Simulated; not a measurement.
# Au2P3: results and run times by method

The system is a crystal of composition Au2P3. A relaxation of cell and atoms at the r²SCAN level (10 atoms, 8×8×8 k mesh) needed 3.4 min, on 4 threads of an Arm Neoverse V2. Every run below took under five minutes.

Starting cell: 10 atoms, space group C2/m, edges of 7.795, 7.795 and 4.726 Å, angles of 96.5°, 96.5° and 135.6°, 19.16 Å³ per atom. Relaxations of cell and atoms, computed with an electronic-structure code. Settings: an 8×8×8 k mesh; no spin polarisation.
- PBE (plane waves to 420 eV with PAW): 2.5 min on 4 threads of an Arm Neoverse V1; relaxed volume 19.56 Å³/atom, no gap
- r²SCAN (plane waves to 500 eV with PAW): 3.4 min on 4 threads of an Arm Neoverse V2; relaxed volume 19.21 Å³/atom, no gap

No cost ratio is given, since the runs differ in hardware and settings.

The r²SCAN run was launched with `dft run input.yaml --threads 4 --pin off --max-ram 8192MiB --backend cpu --events-out ev --progress --plain --runs-dir out`.

Each time is the wall time of a single run on a shared host, where other jobs can slow it. The times of the program are those of a development build of December 2026. Results belong to these settings; their convergence is not shown here.
